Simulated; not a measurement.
# What LDA and r²SCAN cost for Ni16Si14P

The system is a supercell of composition Ni16Si14P. A run at the r²SCAN level (31 atoms, 3×2×3 k mesh) needed 5.6 s, on one NVIDIA H100 GPU and 2 threads of an AMD EPYC 7R13 (Zen 3). Every run below took under ten seconds.

Cell: 31 atoms, edges of 8.324 Å, angles of 103.8°, 131.8° and 95.5°, 12.61 Å³ per atom. Single points with forces, run with an electronic-structure code. Settings: a 3×2×3 k mesh; no spin polarisation. Each run used one NVIDIA H100 GPU and 2 threads of an AMD EPYC 7R13 (Zen 3).

| Method | Basis | Gap (eV) | Largest force (eV/Å) | Wall time |
| --- | --- | --- | --- | --- |
| LDA | PAW (an earlier set), 420 eV | none | 0.280 | 3.3 s |
| PBEsol | PAW (an earlier set), 420 eV | none | 0.105 | 3.7 s |
| r²SCAN | PAW (an earlier set), 500 eV | none | 0.241 | 5.6 s |

No ratio to LDA is drawn for r²SCAN, since the runs differ in settings.

Each time is the wall time of a single run on a host shared with other jobs, which makes it rough. Other jobs may have used the GPU too. The program was a development build of December 2026, and later builds may differ in speed. The results hold for the settings shown, and need not be converged.
